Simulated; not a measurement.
# Timings for GeSiH3OCl3: r²SCAN and PBE0

GeSiH3OCl3 (SMILES Cl[Si](Cl)(Cl)[O][GeH3]) has 9 atoms, and is taken here as neutral and with spin multiplicity 3, which need not be its ground state. A run at the PBE0/def2-SVPD level (190 basis functions) took 2.1 min, on 2 threads of an Arm Neoverse V2.

Neighbour distances: Ge–O 1.80 Å, Si–Cl 2.04 to 2.05 Å, Si–O 1.62 Å, Ge–H 1.53 to 1.54 Å. Single point, computed with an electronic-structure code. Settings: def2-SVPD (190 functions); unrestricted. PBE0 took 2.1 min on 2 threads of an Arm Neoverse V2. Result: energy −3822.35529 hartree.

Another geometry was used too. Neighbour distances: Ge–O 1.77 Å, Si–Cl 2.00 to 2.01 Å, Si–O 1.61 Å, Ge–H 1.49 to 1.50 Å. Single point, computed with an electronic-structure code. Settings: def2-SVP (133 functions); unrestricted; no search from other starts. r²SCAN-D4 took 9.3 s on 2 threads of an Arm Neoverse V2. Result: energy −3823.09049 hartree.

The PBE0/def2-SVPD run was launched with `dft run input.yaml --threads 2 --pin off --max-ram 6090MiB --events-out events.jsonl --progress --plain --runs-dir runs`.

Times are wall-clock times, each measured once on a shared host, where other jobs can slow it. The times of the program are those of a development build of December 2026. Unless noted, its times include a search for a lower state from other starts. The results hold for the settings shown, and need not be converged.
